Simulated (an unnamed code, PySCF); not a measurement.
# C4HFN2Se at 3 levels of theory: results, times and hardware

C4HFN2Se (SMILES N#Cc1cc(F)[se]n1) has 9 atoms, and is taken here as neutral and with spin multiplicity 1.

Neighbour distances include: N–Se 1.76 Å, C–Se 1.86 Å, C–F 1.33 Å, C–N 1.15 to 1.31 Å. Single points, run with the unnamed code. Each one ran with 4 threads of an Arm Neoverse V1.
- r²SCAN-D4 (def2-SVP, 135 functions; no search from other starts): 2.1 s; energy −2763.10607 hartree
- HF (STO-3G, 54 functions): 0.28 s; energy −2729.20953 hartree

Neighbour distances include: N–Se 1.76 Å, C–Se 1.86 Å, C–F 1.33 Å, C–N 1.15 to 1.31 Å. TDDFT calculation with polarisability, computed with PySCF 2.14.0 (with in-house routines). Settings: def2-SVPD (192 functions); density fitting; PBE0 (6 singlets and 2 triplets). Result: lowest singlet excitation 5.00 eV, HOMO–LUMO gap 5.78 eV.

The r²SCAN-D4/def2-SVP run was launched with `dft run input.yaml --threads 4 --pin off --max-ram 7830MiB --events-out events.jsonl --progress --plain --runs-dir runs`.

Each time is the wall time of a single run on a shared host, where other jobs can slow it. The unnamed code was a development build of December 2026, and later builds may differ in speed. Unless noted, its times include a search for a lower state from other starts. The results hold for the settings shown, and need not be converged.
